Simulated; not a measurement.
# How long does CCSDT(Q) take for GaAlN?

GaAlN has 3 atoms, and is taken here as neutral and with spin multiplicity 4, which need not be its ground state. A run at the CCSDT(Q)/cc-pVTZ level (107 basis functions) took 53 s, on one NVIDIA H100 GPU and 2 threads of an AMD EPYC 7R13 (Zen 3).

Neighbour distances: Ga–N 1.78 Å, Al–N 1.71 Å. Single points, computed with an electronic-structure code.

| Method | Basis | Energy (hartree) | Correlation energy (hartree) | Dipole (D) | Wall time | Hardware | Notes |
| --- | --- | --- | --- | --- | --- | --- | --- |
| PBE | cc-pVTZ (107 functions) | −2221.46159 | – | – | 19 s | 1 × NVIDIA H100 + 2 threads, AMD EPYC 7R13 (Zen 3) | unrestricted |
| revPBE | cc-pVTZ (107 functions) | −2221.74481 | – | – | 9.5 s | 1 × NVIDIA H100 + 2 threads, AMD EPYC 7R13 (Zen 3) | unrestricted |
| r²SCAN | cc-pVTZ (107 functions) | −2221.88703 | – | 0.05 | 9.5 s | 1 × NVIDIA H100 + 2 threads, AMD EPYC 7R13 (Zen 3) | unrestricted; also forces |
| HF | cc-pVTZ (107 functions) | −2219.58882 | – | – | 17 s | 1 thread, AMD EPYC 7R13 (Zen 3) | unrestricted |
| B3LYP | cc-pVTZ (107 functions) | −2222.01441 | – | – | 8.0 s | 1 × NVIDIA H100 + 2 threads, AMD EPYC 7R13 (Zen 3) | unrestricted |
| PBE0 | cc-pVTZ (107 functions) | −2221.51377 | – | 0.21 | 3.1 s | 1 × NVIDIA H100 + 2 threads, AMD EPYC 7R13 (Zen 3) | unrestricted; also forces |
| ωB97M-V | cc-pVTZ (107 functions) | −2221.79774 | – | 1.11 | 13 s | 1 × NVIDIA H100 + 2 threads, AMD EPYC 7R13 (Zen 3) | unrestricted; also forces |
| B2PLYP | cc-pVTZ (107 functions) | −2221.37318 | – | – | 7.0 s | 1 × NVIDIA H100 + 2 threads, AMD EPYC 7R13 (Zen 3) | 20 frozen orbitals; unrestricted |
| MP2 | cc-pVDZ (59 functions) | −2219.67653 | −0.19605 | – | 20 s | 1 thread, Arm Neoverse V1 | 20 frozen orbitals; restricted open-shell |
| RPA@PBE | cc-pVTZ (107 functions) | −2220.01499 | −0.51043 | – | 28 s | 1 × NVIDIA H100 + 2 threads, AMD EPYC 7R13 (Zen 3) | 20 frozen orbitals; unrestricted |
| CCSD(T) | def2-SVP (64 functions) | −2219.37910 | −0.25374 | – | 78 s | 1 thread, Arm Neoverse V1 | 20 frozen orbitals; unrestricted |
| CCSDT(Q) | cc-pVTZ (107 functions) | −2219.87759 | −0.31395 | – | 53 s | 1 × NVIDIA H100 + 2 threads, AMD EPYC 7R13 (Zen 3) | 20 frozen orbitals; unrestricted |

No ratio to PBE/cc-pVTZ is drawn for the higher levels, because of different hardware or settings or searches for a lower state. Some correlated runs don't start from the lowest Hartree–Fock determinant. ⟨S²⟩ of the unrestricted determinant reaches 4.19, against 3.75 for a pure spin state. The T1 diagnostic reaches 0.087, so coupled cluster is less dependable here than usual.

The CCSDT(Q)/cc-pVTZ run was launched with `dft run in.yaml --threads 2 --pin off --events-out ev --progress --plain --max-ram 24576MiB --backend cuda --devices 0, --max-vram 18GiB`.

Each time is the wall time of a single run on a host shared with other jobs, which makes it rough. Other jobs may have used the GPU too. The program was a development build of December 2026, and later builds may differ in speed. Unless noted, its times include a search for a lower state from other starts. The results hold for the settings shown, and need not be converged.
